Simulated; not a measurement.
# Timings for CH3CuOS: HF and r²SCAN

CH3CuOS (SMILES S=C[OH+][CuH-]) has 7 atoms, and is taken here as neutral and with spin multiplicity 1. A run at the r²SCAN-D4/def2-SVP level (92 basis functions) needed 1.1 s, on 2 threads of an Intel Xeon 6975P-C (Granite Rapids). Every run below took under ten seconds.

Neighbour distances include: Cu–O 1.92 Å, C–S 1.62 Å, C–O 1.36 Å, Cu–H 1.43 Å. Single points, run with an electronic-structure code. Each one ran with 2 threads of an Intel Xeon 6975P-C (Granite Rapids).

| Method | Basis | Energy (hartree) | HOMO–LUMO gap (eV) | Wall time | Notes |
| --- | --- | --- | --- | --- | --- |
| r²SCAN-D4 | def2-SVP (92 functions) | −2153.26010 | 1.66 | 1.1 s | no search from other starts |
| HF | STO-3G (40 functions) | −2126.30181 | – | 1.0 s |  |

No cost ratio is given, since the runs differ in settings.

The r²SCAN-D4/def2-SVP run was launched with `dft run input.yaml --threads 2 --pin off --max-ram 4350MiB --events-out events.jsonl --progress --plain --runs-dir runs`.

Times are wall-clock times, each measured once on a host shared with other jobs, which makes it rough. The times of the program are those of a development build of December 2026. Unless noted, its times include a search for a lower state from other starts. Results belong to these settings; their convergence is not shown here.
